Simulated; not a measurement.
# Timings for P3Se: PBE and r²SCAN

P3Se has 4 atoms, and is taken here as neutral and with spin multiplicity 4, which need not be its ground state. A run at the r²SCAN-D3(BJ)/def2-TZVP level (159 basis functions) took 7.0 s, on 4 threads of an Arm Neoverse V2.

Neighbour distances: P–Se 2.35 Å, P–P 2.20 to 2.23 Å. Single point with forces, computed with an electronic-structure code. Settings: def2-TZVP (159 functions); unrestricted; no search from other starts. r²SCAN-D3(BJ) took 7.0 s on 4 threads of an Arm Neoverse V2. Result: energy −3425.48156 hartree, dipole 0.46 D.

The starting geometry is the same as above. Geometry optimisation, run with an electronic-structure code. Settings: def2-SVP (86 functions); unrestricted; no search from other starts. PBE-D4 took 13 s on 4 threads of an Arm Neoverse V2. Result: energy −3424.14922 hartree, dipole 0.60 D.

The r²SCAN-D3(BJ)/def2-TZVP run was launched with `dft run in.yaml --threads 4 --pin off --events-out ev --progress --plain --max-ram 3916MiB`.

Times are wall-clock times, each measured once on a host shared with other jobs, which makes it rough. The times of the program are those of a development build of December 2026. Results belong to these settings; their convergence is not shown here.
